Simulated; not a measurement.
# CH3ClF2Sn: results and run times by method

CH3ClF2Sn (SMILES [F][SnH]([F])[CH2]Cl) has 8 atoms, and is taken here as neutral and with spin multiplicity 1. A run at the CCSD(T)/def2-SVP level (101 basis functions) took 7.5 s, on 2 threads of an Intel Xeon 6975P-C (Granite Rapids).

Neighbour distances include: Sn–F 1.94 Å, Sn–C 2.17 Å, C–Cl 1.79 Å, Sn–H 1.71 Å. Single points, computed with an electronic-structure code. Settings: core potential. Hardware for each run: 2 threads of an Intel Xeon 6975P-C (Granite Rapids).
- MP2 (def2-TZVPP, 227 functions; 12 frozen orbitals): 4.2 s; energy −912.69519 hartree, correlation energy −1.18783 hartree
- CCSD(T) (def2-SVP, 101 functions; 12 frozen orbitals): 7.5 s; energy −911.84178 hartree, correlation energy −0.81290 hartree

No cost ratio is given, since the runs differ in settings.

Another geometry was used too. Neighbour distances include: Sn–F 1.98 to 1.99 Å, Sn–C 2.30 Å, C–Cl 1.72 Å, Sn–H 1.78 Å. Single point, run with an electronic-structure code. Settings: def2-SVP (101 functions); no search from other starts; core potential. r²SCAN-D4 took 0.96 s on 2 threads of an Intel Xeon 6975P-C (Granite Rapids). Result: energy −913.72871 hartree, HOMO–LUMO gap 4.62 eV.

The CCSD(T)/def2-SVP run was launched with `dft run input.yaml --threads 2 --pin off --max-ram 4350MiB --events-out events.jsonl --progress --plain --runs-dir runs`.

Each time is the wall time of a single run on a shared host, where other jobs can slow it. The program was a development build of December 2026, and later builds may differ in speed. Unless noted, its times include a search for a lower state from other starts. The results hold for the settings shown, and need not be converged.
